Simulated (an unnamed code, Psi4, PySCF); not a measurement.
# SnH3Cl: results and run times by method

SnH3Cl (SMILES [Cl][SnH3]) has 5 atoms, and is taken here as neutral and with spin multiplicity 1.

Neighbour distances: Sn–Cl 2.33 Å, Sn–H 1.70 Å. Single points, run with the unnamed code. Settings: STO-3G (39 functions). Each run used 1 thread of an Arm Neoverse V1.

| Method | Energy (hartree) | Correlation energy (hartree) | Wall time | Notes |
| --- | --- | --- | --- | --- |
| PBE | −6421.54680 | – | 2.3 s |  |
| SVWN5 | −6415.05950 | – | 1.6 s |  |
| r²SCAN | −6422.55306 | – | 5.4 s |  |
| HF | −6419.69521 | – | 0.67 s |  |
| B3LYP | −6422.37210 | – | 2.5 s |  |
| HSE06 | −6421.97313 | – | 2.8 s |  |
| ωB97M-V | −6422.52865 | – | 29 s |  |
| B2PLYP | −6421.72786 | – | 3.6 s | 23 frozen orbitals |
| MP2 | −6419.73490 | −0.03970 | 0.75 s | 23 frozen orbitals |
| RPA@PBE | −6419.78506 | −0.10422 | 3.3 s | 23 frozen orbitals |
| CCSD(T) | −6419.75495 | −0.05974 | 0.85 s | 23 frozen orbitals |
| CCSDT | −6419.75515 | −0.05995 | 1.1 s | 23 frozen orbitals |
| CCSDT(Q) | −6419.75517 | −0.05997 | 1.2 s | 23 frozen orbitals |
| CCSDTQ | −6419.75518 | −0.05998 | 18 s | 23 frozen orbitals |
| full CI | −6419.75518 | – | 12 s | 23 frozen orbitals |

On like hardware and at like settings, B2PLYP took about 1.6 times as long as PBE, RPA@PBE about 1.4 times and full CI about 5.3 times. No ratio to PBE is drawn for some of the others, because of different settings or a very short run. CCSDTQ lies 0.23 millihartree below CCSD(T).

The geometry is the same as above. Single points, run with Psi4 1.11. Settings: def2-SVP (59 functions); core potential.

| Method | Energy (hartree) | Correlation energy (hartree) | HOMO–LUMO gap (eV) | Dipole (D) | Notes |
| --- | --- | --- | --- | --- | --- |
| PBE | −675.95982 | – | 5.56 | 2.29 | also forces |
| r²SCAN | −676.21385 | – | 6.25 | 2.50 |  |
| HF | −674.46579 | – | 14.09 | 2.77 | also forces |
| PBE0 | −676.01561 | – | 7.81 | 2.49 | also forces |
| B2PLYP | −675.73287 | – | – | – | 9 frozen orbitals; density fitting for correlation |
| MP2 | −674.71598 | −0.25020 | – | – | 9 frozen orbitals |
| MP4 | −674.75407 | −0.28828 | – | – | 9 frozen orbitals |
| CCSD(T) | −674.75622 | −0.29044 | – | – | 9 frozen orbitals |

No ratio to PBE is drawn for the higher levels, since the runs differ in hardware or settings. MP2 gives 86 % of the correlation energy of CCSD(T). A busy host probably lengthened the run of CCSD(T).

The geometry is the same as above. Single points, computed with PySCF 2.14.0.

| Method | Basis | Energy (hartree) | Correlation energy (hartree) | HOMO–LUMO gap (eV) | Dipole (D) | Notes |
| --- | --- | --- | --- | --- | --- | --- |
| SVWN5 | 3-21G (50 functions) | −6451.63676 | – | 5.41 | 3.20 | also forces |
| r²SCAN | def2-SVP (59 functions) | −676.21378 | – | 6.25 | 2.50 | core potential; also forces |
| HF | def2-SVP (59 functions) | −674.46579 | – | 14.09 | 2.77 | core potential; also forces |
| PBE0 | def2-SVP (59 functions) | −676.01561 | – | 7.81 | 2.49 | core potential; also forces |
| MP2 | def2-TZVP (105 functions) | −675.14509 | −0.50943 | – | – | 9 frozen orbitals; core potential; also forces |
| CCSD(T) | def2-SVP (59 functions) | −674.75622 | −0.29044 | – | – | 9 frozen orbitals; core potential |

The CCSD(T)/def2-SVP (Psi4) run was launched with `psi4 -i calc.dat -o calc.out -n 1`.

Times are wall-clock times, each measured once on a host shared with other jobs, which makes it rough. The times of the unnamed code are those of a development build of December 2026. Unless noted, its times include a search for a lower state from other starts. Results belong to these settings; their convergence is not shown here.
